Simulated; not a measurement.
# The cost of calculations on C6H6O

C6H6O (SMILES C#CC(=O)C=CC) has 13 atoms, and is taken here as neutral and with spin multiplicity 1. A run at the CCSD(T)/def2-SVP level (128 basis functions) finished in 9.3 s, on 2 threads of an Intel Xeon 6975P-C (Granite Rapids). Every run below took under ten seconds.

Neighbour distances: C–O 1.23 Å, C–C 1.23 to 1.49 Å, C–H 1.08 to 1.11 Å. Single points, computed with an electronic-structure code. Each one ran with 2 threads of an Intel Xeon 6975P-C (Granite Rapids).

| Method | Basis | Energy (hartree) | Correlation energy (hartree) | Wall time | Notes |
| --- | --- | --- | --- | --- | --- |
| MP2 | def2-TZVPP (301 functions) | −306.75980 | −1.17569 | 6.6 s | 7 frozen orbitals |
| CCSD(T) | def2-SVP (128 functions) | −306.28927 | −1.05190 | 9.3 s | 7 frozen orbitals |

No ratio is drawn from the two times, since the runs differ in settings.

Another geometry was used too. Neighbour distances: C–O 1.21 Å, C–C 1.20 to 1.48 Å, C–H 1.05 to 1.09 Å. Single point, run with an electronic-structure code. Settings: def2-SVP (128 functions); no search from other starts. r²SCAN-D4 took 1.1 s on 2 threads of an Intel Xeon 6975P-C (Granite Rapids). Result: energy −306.96436 hartree, HOMO–LUMO gap 3.36 eV.

The CCSD(T)/def2-SVP run was launched with `dft run input.yaml --threads 2 --pin off --max-ram 5220MiB --events-out events.jsonl --progress --plain --runs-dir runs`.

Each time is the wall time of a single run on a host shared with other jobs, which makes it rough. The program was a development build of December 2026, and later builds may differ in speed. Unless noted, its times include a search for a lower state from other starts. The results hold for the settings shown, and need not be converged.
